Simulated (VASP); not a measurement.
# AlNi (P4/mmm) in VASP: further runs, part 2 of 2

VASP 6.6.1.

**3. Elastic constants, LDA**

Input file INCAR:

```
SYSTEM = AlNi
PREC = Accurate
ENCUT = 600
EDIFF = 1E-8
ISMEAR = -1
SIGMA = 0.15
LREAL = .FALSE.
LASPH = .TRUE.
NELM = 60
ALGO = Fast
ISIF = 3
LWAVE = .FALSE.
LCHARG = .TRUE.
IBRION = 6
NFREE = 2
POTIM = 0.015
NSW = 1
```

Input file KPOINTS:

```
Automatic mesh
0
G
  6 6 5
  0 0 0
```

Input file POSCAR:

```
AlNi
1.0
    2.0028655982     -2.0028644324      0.0000000000
    2.0028655982      2.0028644324      0.0000000000
    0.0000000000      0.0000000000      2.8351334304
Al Ni
1 1
Direct
    0.0000000000      0.0000000000      0.0000000000
    0.5000000000      0.5000000000      0.5000000000
```

Potentials or basis: VASP PAW LDA potentials, release 64 (Al, Ni).

Run with:

```bash
> cat potpaw_LDA.64/Al/POTCAR potpaw_LDA.64/Ni/POTCAR > POTCAR
> mpirun -np 1 vasp_std > vasp.out
```

OUTCAR:

```text
SYSTEM = AlNi
   PREC = Accurate
   ENCUT = 600
   EDIFF = 1E-8
   ISMEAR = -1
   LREAL = .FALSE.
   LASPH = .TRUE.
   NELM = 60
   ISIF = 3
   IBRION = 6
   NFREE = 2
   POTIM = 0.015
   NSW = 1

 ion  position               nearest neighbor table
   1  0.000  0.000  0.000-   2 2.45   2 2.45   2 2.45   2 2.45   2 2.45   2 2.45   2 2.45   2 2.45

   2  0.500  0.500  0.500-   1 2.45   1 2.45   1 2.45   1 2.45   1 2.45   1 2.45   1 2.45   1 2.45

  LATTYP: Found a simple tetragonal cell.
 ALAT       =     2.8324788682
 C/A-ratio  =     1.0009371869

  Lattice vectors:

 A1 = (   2.0028655982,  -2.0028644324,   0.0000000000)
 A2 = (   2.0028655982,   2.0028644324,   0.0000000000)
 A3 = (   0.0000000000,   0.0000000000,   2.8351334304)

Analysis of symmetry for initial positions (statically):
=====================================================================
 Subroutine PRICEL returns:
 Original cell was already a primitive cell.

 Routine SETGRP: Setting up the symmetry group for a
 simple tetragonal supercell.

 Subroutine GETGRP returns: Found 16 space group operations
 (whereof 16 operations were pure point group operations)
 out of a pool of 16 trial point group operations.

The static configuration has the point symmetry D_4h.

Analysis of symmetry for dynamics (positions and initial velocities):
=====================================================================
 Subroutine PRICEL returns:
 Original cell was already a primitive cell.

 Routine SETGRP: Setting up the symmetry group for a
[... 679 lines left out ...]
  external PRESSURE =       5.9870098 kB  Pullay stress =       0.0000000 kB
[... 17 lines left out ...]
  FREE ENERGIE OF THE ION-ELECTRON SYSTEM (eV)
  ---------------------------------------------------
  free  energy   TOTEN  =       -12.2084755915 eV

  energy  without entropy=      -12.1303821528  energy(sigma->0) =      -12.16942887

 INTERNAL STRAIN TENSORS FROM STRAINED CELLS
 ============================================

 INTERNAL STRAIN TENSOR FOR ION    1 for displacements in x,y,z  (eV/Angst):
          X           Y           Z          XY          YZ          ZX
  --------------------------------------------------------------------------------
  x     0.00000    -0.00000     0.00000     0.00000     0.00000    -0.00000
  y     0.00000     0.00000    -0.00000    -0.00000    -0.00000    -0.00000
  z     0.00000     0.00000     0.00000     0.00000     0.00000     0.00000

 INTERNAL STRAIN TENSORS FROM DISPLACED ATOMS
 ============================================

 INTERNAL STRAIN TENSOR FOR ION    1 for displacements in x,y,z  (eV/Angst):
          X           Y           Z          XY          YZ          ZX
  --------------------------------------------------------------------------------
  x     0.00000     0.00000     0.00000     0.00000     0.00000     0.00000
  y     0.00000     0.00000     0.00000     0.00000     0.00000     0.00000
  z     0.00000     0.00000     0.00000     0.00000     0.00000     0.00000

 INTERNAL STRAIN TENSOR FOR ION    2 for displacements in x,y,z  (eV/Angst):
          X           Y           Z          XY          YZ          ZX
  --------------------------------------------------------------------------------
  x     0.00000     0.00000     0.00000     0.00000     0.00000     0.00000
  y     0.00000     0.00000     0.00000     0.00000     0.00000     0.00000
  z     0.00000     0.00000     0.00000     0.00000     0.00000     0.00000

 Eigenvectors and eigenvalues of the dynamical matrix
 ----------------------------------------------------

   1 f  =    9.370581 THz    58.877095 2PiTHz  312.568929 cm-1    38.753591 meV
             X         Y         Z           dx          dy          dz
      0.000000  0.000000  0.000000    -0.000000   -0.000000   -0.827674
      2.002866  0.000000  1.417567    -0.000000   -0.000000    0.561209
[... 21 lines left out ...]
   6 f/i=    0.000236 THz     0.001480 2PiTHz    0.007856 cm-1     0.000974 meV
             X         Y         Z           dx          dy          dz
      0.000000  0.000000  0.000000    -0.557843   -0.061035    0.000000
      2.002866  0.000000  1.417567    -0.822789   -0.090024    0.000000

--------------------------------------------------------------------------------------------------------

 ELASTIC MODULI CONTR FROM IONIC RELAXATION (kBar)
 Direction    XX          YY          ZZ          XY          YZ          ZX
 --------------------------------------------------------------------------------
 XX           0.0000      0.0000      0.0000      0.0000      0.0000      0.0000
 YY           0.0000      0.0000      0.0000      0.0000      0.0000      0.0000
 ZZ           0.0000      0.0000      0.0000      0.0000      0.0000      0.0000
 XY           0.0000      0.0000      0.0000      0.0000      0.0000      0.0000
 YZ           0.0000      0.0000      0.0000      0.0000      0.0000      0.0000
 ZX           0.0000      0.0000      0.0000      0.0000      0.0000      0.0000
 --------------------------------------------------------------------------------

 TOTAL ELASTIC MODULI (kBar)
 Direction    XX          YY          ZZ          XY          YZ          ZX
 --------------------------------------------------------------------------------
 XX        3163.6355    647.9519   1688.2244      0.0000     -0.0000      0.0000
 YY         647.9519   3163.6281   1688.2224      0.0000      0.0000     -0.0000
 ZZ        1688.2244   1688.2224   2419.0641      0.0000     -0.0000     -0.0000
 XY           0.0000      0.0000      0.0000     99.6617      0.0000      0.0000
 YZ          -0.0000      0.0000     -0.0000      0.0000   1249.3482      0.0000
 ZX           0.0000     -0.0000     -0.0000      0.0000      0.0000   1249.3497
 --------------------------------------------------------------------------------
```

stdout:

```text
POSCAR found type information on POSCAR AlNi
 POSCAR found :  2 types and       2 ions
 scaLAPACK will be used
 LDA part: xc-table for (Slater(with rela. corr.)+CA(PZ))
 , standard interpolation
 POSCAR, INCAR and KPOINTS ok, starting setup
 FFT: planning ... GRIDC
 FFT: planning ... GRID_SOFT
 FFT: planning ... GRID
 WAVECAR not read
 entering main loop
 Found     4 degrees of freedom:
 Adding 6 more for cell shape distortion
 Finite differences POTIM= 0.01500 DOF=  10
 bond charge predicted
 Finite differences progress:
 bond charge predicted
 Finite differences progress:
 bond charge predicted
 Finite differences progress:
 bond charge predicted
 Finite differences progress:
 bond charge predicted
 Finite differences progress:
 bond charge predicted
 Finite differences progress:
 bond charge predicted
 Finite differences progress:
 bond charge predicted
 num prob RMM:  10    -0.122090713743E+02   -0.28616E-07   -0.31322E-07  1219   0.527E-03    0.638E-04
 Finite differences progress:
 bond charge predicted
 Finite differences progress:
 bond charge predicted
 Finite differences progress:
 bond charge predicted
 Finite differences progress:
 bond charge predicted
 Finite differences progress:
 bond charge predicted
 Finite differences progress:
 bond charge predicted
 Finite differences progress:
 bond charge predicted
 Finite differences progress:
 bond charge predicted
 Finite differences progress:
 bond charge predicted
 Finite differences progress:
 bond charge predicted
 Finite differences progress:
 bond charge predicted
 Finite differences progress:
 bond charge predicted
 Finite differences progress:
```

It took 80 s on 1 thread of Intel Xeon 6975P-C (Granite Rapids), shared host; peak memory 0.17 GiB.

What came out:

| Property | Result |
| --- | --- |
| Voigt bulk modulus | 187 GPa |
| Highest phonon frequency at Γ, LO-TO splitting left out | 313 cm⁻¹ |

Phonon frequencies in cm⁻¹ (negative: imaginary):
```tsv
q point	frequencies
(0.000, 0.000, 0.000)	0 0 0 308 308 313
```

Elastic tensor in Voigt notation (GPa, in the Cartesian axes of the cell as first typed):
```
316  64 170   0   0   0
 64 316 170   0   0   0
170 170 245   0   0   0
  0   0   0 125   0   0
  0   0   0   0 125   0
  0   0   0   0   0  10
```

Clamped-ion elastic tensor (GPa):
```
316  64 170   0   0   0
 64 316 170   0   0   0
170 170 245   0   0   0
  0   0   0 125   0   0
  0   0   0   0 125   0
  0   0   0   0   0  10
```

Pressure term: the pressures along x, y and z are −0.55, −0.55 and 2.8 GPa, from the first "in kB" line of OUTCAR. With IBRION = 6, VASP's tables follow a convention in which the nine constants of the upper-left block (C11, C12, …, C33) lack the cell's pressure, while stability, moduli and sound speeds follow from the slopes of stress against strain, which include it. So each of those nine had the mean of the pressures along its two axes added, and the others, such as C44, are unchanged. For a stress that isn't hydrostatic this is approximate, and the constants may still be off by about 3.3 GPa. The table in the OUTCAR excerpt is as VASP printed it.

Caveat: the k mesh is coarse (spacing up to 0.44 Å⁻¹), so the values aren't converged. Spin polarisation is off, so any magnetic state and its effect on volume and gap are missing.
